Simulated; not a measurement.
# What PBE and CCSD(T) cost for SiH4SO

SiH4SO has 7 atoms, and is taken here as neutral and with spin multiplicity 1. A run at the CCSD(T)/def2-TZVPP level (171 basis functions) took 40 s, on 2 threads of an Arm Neoverse N1. Every run below took under a minute.

Neighbour distances: Si–O 1.51 Å, S–H 1.34 to 1.35 Å, H–H 0.75 Å. No bond of normal length joins SiO, H2S and H2, which come within 2.11 Å. Single points, run with an electronic-structure code. Settings: def2-TZVPP (171 functions). Hardware for each run: 2 threads of an Arm Neoverse N1.

| Method | Energy (hartree) | Correlation energy (hartree) | HOMO–LUMO gap (eV) | Wall time | Notes |
| --- | --- | --- | --- | --- | --- |
| PBE-D4 | −764.94856 | – | – | 2.3 s |  |
| r²SCAN-D4 | −765.25091 | – | – | 4.7 s |  |
| B3LYP-D4 | −765.40372 | – | – | 3.3 s |  |
| PBE0-D4 | −764.99905 | – | 4.82 | 3.5 s |  |
| ωB97M-V | −765.27851 | – | – | 11 s |  |
| CCSD(T) | −764.30530 | −0.62067 | – | 40 s | 11 frozen orbitals |

At the same numerical settings on the same kind of machine, r²SCAN-D4 took about 2.0 times as long as PBE-D4, ωB97M-V about 4.5 times and CCSD(T) about 17 times.

The CCSD(T) run was launched with `dft run in.yaml --threads 2 --pin off --events-out ev --progress --plain --max-ram 4352MiB`.

Each time is the wall time of a single run on a shared host, where other jobs can slow it. The times of the program are those of a development build of December 2026. Unless noted, its times include a search for a lower state from other starts. Results belong to these settings; their convergence is not shown here.
